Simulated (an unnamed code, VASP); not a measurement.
# What r²SCAN cost for Ba2LuMoO6

The system is a crystal of composition Ba2LuMoO6. A relaxation of cell and atoms at the r²SCAN level (10 atoms, 5×5×5 k mesh) finished in 1.7 min in the unnamed code, on 2 threads of an Intel Xeon Platinum 8375C (Ice Lake), building on an earlier run.

Starting cell: 10 atoms, space group Fm-3m, edges of 5.906 Å, angles of 60°, 14.57 Å³ per atom. Relaxation of cell and atoms, computed with the unnamed code. Further output: DOS, Bader charges, populations and fields on a grid. Settings: plane waves to 500 eV with PAW; a 5×5×5 k mesh; spin-polarised; started from an earlier run. r²SCAN took 1.7 min on 2 threads of an Intel Xeon Platinum 8375C (Ice Lake). Result: relaxed volume 14.43 Å³/atom, no gap, net moment 0.99 μB.

Another cell: 10 atoms, space group Fm-3m, edges of 5.949 Å, angles of 60°, 14.89 Å³ per atom. Single point with forces, stress, populations and fields on a grid, run with VASP 6.6.1. Settings: plane waves to 600 eV with PAW (Ba_sv, Lu, Mo_sv, O); a 6×6×6 k mesh; spin-polarised; PBE+U (U = 4.38 eV on Mo). Result: no gap, pressure 0.2 GPa, largest force 0.455 eV/Å, net moment 1.00 μB.

The r²SCAN run was launched with `dft run input.yaml --threads 2 --pin off --max-ram 4096MiB --backend cpu --events-out ev --progress --plain --runs-dir out`.

Each time is the wall time of a single run on a host shared with other jobs, which makes it rough. The times of the unnamed code are those of a development build of December 2026. The results hold for the settings shown, and need not be converged.
